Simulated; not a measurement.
# What PBE and PBE0 cost for C34H34O8S4Si2

C34H34O8S4Si2 has 82 atoms, and is taken here with a charge of −1 and with spin multiplicity 2. A run at the PBE0-D4/def2-SVP level (866 basis functions) needed 28 s, on one NVIDIA H100 GPU and 4 threads of an AMD EPYC 7R13 (Zen 3).

Neighbour distances include: C–S 1.76 to 1.77 Å, Si–C 1.84 to 1.89 Å, C–O 1.36 to 1.43 Å, C–C 1.24 to 1.52 Å. Single points, computed with an electronic-structure code. Settings: def2-SVP (866 functions); unrestricted; no search from other starts; density fitting. Each run used one NVIDIA H100 GPU and 4 threads of an AMD EPYC 7R13 (Zen 3).
- PBE-D4 (started from an earlier run): 12 s; energy −4084.37013 hartree
- PBE0-D4: 28 s; energy −4084.64108 hartree

No ratio is drawn from the two times, since the runs differ in settings. The highest filled level lies above zero in at least one run, where the extra charge is then held only by the finite basis.

The PBE0-D4 run was launched with `dft run in.yaml --threads 4 --pin off --events-out ev --progress --plain --max-ram 66560MiB --backend cuda --devices 0, --max-vram 37GiB`.

Times are wall-clock times, each measured once on a shared host, where other jobs can slow it. Other jobs may have used the GPU too. The times of the program are those of a development build of December 2026. Results belong to these settings; their convergence is not shown here.
